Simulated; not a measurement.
# How long does r²SCAN take for C5H7FOSi?

C5H7FOSi (SMILES C#CC(F)=CO[SiH2]C) has 15 atoms, and is taken here as neutral and with spin multiplicity 1. A run at the r²SCAN-D4/def2-SVP level (151 basis functions) took 2.2 s, on 4 threads of an Arm Neoverse V1. Every run below took under ten seconds.

Neighbour distances include: Si–O 1.64 Å, Si–C 1.90 Å, C–F 1.36 Å, C–O 1.34 Å. Single points, run with an electronic-structure code. Each one ran with 4 threads of an Arm Neoverse V1.
- r²SCAN-D4 (def2-SVP, 151 functions; no search from other starts): 2.2 s; energy −658.63897 hartree
- HF (STO-3G, 51 functions): 0.22 s; energy −648.48939 hartree

No ratio is drawn from the two times, since the runs differ in settings.

The r²SCAN-D4/def2-SVP run was launched with `dft run input.yaml --threads 4 --pin off --max-ram 7830MiB --events-out events.jsonl --progress --plain --runs-dir runs`.

Times are wall-clock times, each measured once on a shared host, where other jobs can slow it. The times of the program are those of a development build of December 2026. Unless noted, its times include a search for a lower state from other starts. Results belong to these settings; their convergence is not shown here.
